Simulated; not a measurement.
# Mo6Te12: results and run times by method

The system is a slab of composition Mo6Te12. A run at the r²SCAN level (18 atoms, 8×14×1 k mesh) took 4.6 min, on 4 threads of an Arm Neoverse V1. Every run below took under five minutes.

Cell: 18 atoms, edges of 6.330, 3.469 and 33.937 Å, angles of 90°. Single points, run with an electronic-structure code. Settings: an 8×14×1 k mesh; no spin polarisation. Each one ran with 4 threads of an Arm Neoverse V1.

| Method | Basis | Gap (eV) | Wall time |
| --- | --- | --- | --- |
| LDA | PAW, 420 eV | none | 2.3 min |
| r²SCAN | PAW, 500 eV | none | 4.6 min |

No cost ratio is given, since the runs differ in settings.

The r²SCAN run was launched with `dft run input.yaml --threads 4 --pin off --max-ram 11264MiB --backend cpu --events-out ev --progress --plain --runs-dir out`.

Each time is the wall time of a single run on a shared host, where other jobs can slow it. The times of the program are those of a development build of December 2026. The results hold for the settings shown, and need not be converged.
